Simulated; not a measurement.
# Zr7CO16 at 3 levels of theory: results, times and hardware

The system is a supercell of composition Zr7CO16 with a charge of +1 per cell. A run at the HSE06 level (24 atoms, 1×1×1 shifted k mesh) took 48 s, on one NVIDIA H100 GPU and 2 threads of an AMD EPYC 7R13 (Zen 3), building on an earlier run.

Cell: 24 atoms, edges of 7.357 Å, angles of 121°, 121° and 88.2°, 11.54 Å³ per atom. Single points with forces, run with an electronic-structure code. Settings: a 1×1×1 shifted k mesh; spin-polarised; total moment held. Each one ran with one NVIDIA H100 GPU and 2 threads of an AMD EPYC 7R13 (Zen 3).
- PBE (plane waves to 550 eV with PAW): 22 s; gap 0.61 eV, largest force 0.031 eV/Å, net moment 1.00 μB
- r²SCAN (plane waves to 500 eV with PAW): 29 s; gap 1.11 eV, largest force 0.463 eV/Å, net moment 1.00 μB
- HSE06 (plane waves to 420 eV with PAW; started from an earlier run; also populations, field gradients and analysis of states): 48 s; gap 2.36 eV, largest force 0.951 eV/Å, net moment 1.00 μB

No ratio to PBE is drawn for r²SCAN or HSE06, since the runs differ in settings.

Times are wall-clock times, each measured once on a shared host, where other jobs can slow it. Other jobs may have used the GPU too. The times of the program are those of a development build of December 2026. With spin, its times can include a search for a lower state. Gaps lie between the cell's highest filled and lowest empty level on the k mesh. The 1×1×1 mesh is coarse, and a denser one would cost more. The results hold for the settings shown, and need not be converged.
